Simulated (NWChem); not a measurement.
# The cost of calculations on C2H6ClSi2

C2H6ClSi2 (SMILES [SiH2]C=C[SiH2]Cl) has 11 atoms, and is taken here as neutral and with spin multiplicity 2. A run at the CCSD/6-31G level (69 basis functions) needed 56 s in NWChem, on 1 thread of an AMD EPYC 9R14 (Zen 4). Every run below took under ten minutes.

Neighbour distances include: Si–Cl 2.06 Å, Si–C 1.84 to 1.85 Å, C–C 1.35 Å, Si–H 1.48 to 1.49 Å. Single points, run with NWChem 7.3.0. Settings: unrestricted.
- HF (3-21G, 69 functions; also forces): 17 s on 1 thread of an Intel Xeon Platinum 8259CL (Cascade Lake); energy −1110.87298 hartree, dipole 2.99 D
- B3LYP (6-31G*, 99 functions; Cartesian functions; also forces): 88 s on 1 thread of an Intel Xeon Platinum 8259CL (Cascade Lake); energy −1118.98452 hartree, dipole 2.09 D
- PBE0 (cc-pVDZ, 112 functions; also forces): 6.2 min on 1 thread of an Intel Xeon Platinum 8259CL (Cascade Lake); energy −1118.48961 hartree, dipole 1.84 D
- CCSD (6-31G, 69 functions; 17 frozen orbitals): 56 s on 1 thread of an AMD EPYC 9R14 (Zen 4); energy −1116.75118 hartree, correlation energy −0.35827 hartree

No ratio to HF/3-21G is drawn for B3LYP/6-31G*, PBE0/cc-pVDZ or CCSD/6-31G, since the runs differ in hardware or settings. ⟨S²⟩ of the unrestricted determinant reaches 0.94, against 0.75 for a pure spin state.

The CCSD/6-31G run was launched with `python run.py`.

Each time is the wall time of a single run on a shared host, where other jobs can slow it. The results hold for the settings shown, and need not be converged.
